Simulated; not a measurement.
C5H3ClFN: results and run times by method

C5H3ClFN (SMILES Fc1ncccc1Cl) has 11 atoms, and is taken here as neutral and with spin multiplicity 1. A run at the CCSD(T)/def2-SVP level (131 basis functions) needed 22 s, on 4 threads of an Arm Neoverse V1. Every run below took under a minute.

Neighbour distances include: C–Cl 1.72 Å, C–F 1.32 Å, C–N 1.30 to 1.33 Å, C–C 1.39 to 1.40 Å. Single points, computed with an electronic-structure code. Each one ran with 4 threads of an Arm Neoverse V1.

Method   Basis                       Energy (hartree)  Correlation energy (hartree)  HOMO–LUMO gap (eV)  Dipole (D)  Wall time  Notes
PBE0     def2-SVPD (194 functions)   −806.22125        –                             6.17                3.34        5.1 s      also forces
MP2      def2-TZVPP (301 functions)  −806.01290        −1.40293                      –                   –           8.1 s      12 frozen orbitals
CCSD(T)  def2-SVP (131 functions)    −805.24436        −1.19307                      –                   –           22 s       12 frozen orbitals

No ratio to PBE0/def2-SVPD is drawn for MP2/def2-TZVPP or CCSD(T)/def2-SVP, since the runs differ in settings.

Another geometry was used too. Neighbour distances include: C–Cl 1.72 Å, C–F 1.33 Å, C–N 1.31 to 1.32 Å, C–C 1.38 to 1.40 Å. Single point, run with an electronic-structure code. Settings: def2-SVP (131 functions); no search from other starts. r²SCAN-D4 took 1.8 s on 4 threads of an Arm Neoverse V1. Result: energy −806.51511 hartree.

The CCSD(T)/def2-SVP run was launched with:
    dft run input.yaml --threads 4 --pin off --max-ram 7830MiB --events-out events.jsonl --progress --plain --runs-dir runs

Times are wall-clock times, each measured once on a shared host, where other jobs can slow it. The program was a development build of December 2026, and later builds may differ in speed. Unless noted, its times include a search for a lower state from other starts. Results belong to these settings; their convergence is not shown here.
